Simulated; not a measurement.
# C4H5BrCl2: results and run times by method

C4H5BrCl2 (SMILES ClC(Cl)C1(Br)CC1) has 12 atoms, and is taken here as neutral and with spin multiplicity 1. A run at the r²SCAN-D4/def2-SVP level (149 basis functions) took 2.4 s, on 4 threads of an Arm Neoverse V2. Every run below took under ten seconds.

Neighbour distances: C–Br 1.94 Å, C–Cl 1.78 to 1.79 Å, C–C 1.49 to 1.50 Å, C–H 1.08 to 1.09 Å. Single points, run with an electronic-structure code. Each run used 4 threads of an Arm Neoverse V2.
- r²SCAN-D4 (def2-SVP, 149 functions; no search from other starts): 2.4 s; energy −3649.08762 hartree
- HF (STO-3G, 61 functions): 0.28 s; energy −3606.32195 hartree

No ratio is drawn from the two times, since the runs differ in settings.

The r²SCAN-D4/def2-SVP run was launched with `dft run input.yaml --threads 4 --pin off --max-ram 7830MiB --events-out events.jsonl --progress --plain --runs-dir runs`.

Times are wall-clock times, each measured once on a host shared with other jobs, which makes it rough. The program was a development build of December 2026, and later builds may differ in speed. Unless noted, its times include a search for a lower state from other starts. Results belong to these settings; their convergence is not shown here.
